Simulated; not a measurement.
# The cost of calculations on Ga16As15O

The system is a supercell of composition Ga16As15O. A run at the HSE06 level (32 atoms, 1×1×1 shifted k mesh) took 85 s, on one NVIDIA H100 GPU and 2 threads of an AMD EPYC 7R13 (Zen 3), building on an earlier run.

Cell: 32 atoms, edges of 9.812 Å, angles of 109.5°, 22.72 Å³ per atom. Single points with forces, computed with an electronic-structure code. Settings: a 1×1×1 shifted k mesh; spin-polarised; total moment held. Hardware for each run: one NVIDIA H100 GPU and 2 threads of an AMD EPYC 7R13 (Zen 3).

| Method | Basis | Gap (eV) | Largest force (eV/Å) | Net moment (μB) | Wall time | Notes |
| --- | --- | --- | --- | --- | --- | --- |
| PBE | PAW (an earlier set), 550 eV | 0.14 | 0.019 | 1.00 | 8.3 s |  |
| r²SCAN | PAW (an earlier set), 500 eV | 0.23 | 0.046 | 1.00 | 7.1 s |  |
| HSE06 | PAW (an earlier set), 420 eV | 0.55 | 0.038 | 1.00 | 85 s | started from an earlier run; also populations, field gradients and analysis of states |

No ratio to PBE is drawn for r²SCAN or HSE06, since the runs differ in settings. At one k point in this cell, the results of HSE06 may be off.

Each time is the wall time of a single run on a host shared with other jobs, which makes it rough. Other jobs may have used the GPU too. The times of the program are those of a development build of December 2026. With spin, its times can include a search for a lower state. Gaps lie between the cell's highest filled and lowest empty level on the k mesh. The 1×1×1 mesh is coarse, and a denser one would cost more. Results belong to these settings; their convergence is not shown here.
